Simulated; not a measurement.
# C2H9NSi2 at 11 levels of theory: results, times and hardware

C2H9NSi2 (SMILES [SiH3][SiH]1CCN1) has 14 atoms, and is taken here as neutral and with spin multiplicity 1. A run at the CCSD(T)/def2-TZVPP level (303 basis functions) finished in 14 min, on 4 threads of an Arm Neoverse V2.

Neighbour distances include: Si–Si 2.35 Å, Si–N 1.73 Å, Si–C 1.89 Å, C–N 1.47 Å. Single points, run with an electronic-structure code. Hardware for each run: 4 threads of an Arm Neoverse V2.

| Method | Basis | Energy (hartree) | Correlation energy (hartree) | HOMO–LUMO gap (eV) | Dipole (D) | Wall time | Notes |
| --- | --- | --- | --- | --- | --- | --- | --- |
| LDA | def2-TZVPP (303 functions) | −711.88178 | – | 3.93 | – | 1.7 s |  |
| revPBE-D4 | def2-TZVPP (303 functions) | −715.29847 | – | 4.07 | – | 2.7 s |  |
| B97M-V | def2-TZVPP (303 functions) | −715.27368 | – | 4.50 | – | 13 s |  |
| r²SCAN-D4 | def2-TZVPP (303 functions) | −715.29394 | – | 4.52 | 1.05 | 6.5 s | also forces |
| HSE06-D4 | def2-TZVPP (303 functions) | −715.00905 | – | 5.34 | – | 4.4 s |  |
| PBE0-D4 | def2-TZVPP (303 functions) | −715.03110 | – | 6.11 | – | 4.1 s |  |
| r²SCAN0-D4 | def2-TZVPP (303 functions) | −715.27518 | – | 6.42 | – | 6.5 s |  |
| B2PLYP | def2-TZVPP (303 functions) | −715.05996 | – | – | – | 7.5 s | 13 frozen orbitals |
| MP2 | def2-QZVPP (581 functions) | −714.23110 | −0.85290 | – | – | 34 s | 13 frozen orbitals |
| RPA@PBE | def2-TZVPP (303 functions) | −714.68094 | −1.39083 | – | – | 7.5 s | 13 frozen orbitals |
| CCSD(T) | def2-TZVPP (303 functions) | −714.24778 | −0.89401 | – | – | 14 min | 13 frozen orbitals |

With matching settings and hardware, B2PLYP/def2-TZVPP took about 4.4 times as long as LDA/def2-TZVPP, RPA@PBE/def2-TZVPP about 4.4 times and CCSD(T)/def2-TZVPP about 490 times. No ratio to LDA/def2-TZVPP is drawn for r²SCAN-D4/def2-TZVPP or MP2/def2-QZVPP, since the runs differ in settings.

The CCSD(T)/def2-TZVPP run was launched with `dft run in.yaml --threads 4 --pin off --events-out ev --progress --plain --max-ram 10444MiB`.

Each time is the wall time of a single run on a shared host, where other jobs can slow it. The program was a development build of December 2026, and later builds may differ in speed. Unless noted, its times include a search for a lower state from other starts. The results hold for the settings shown, and need not be converged.
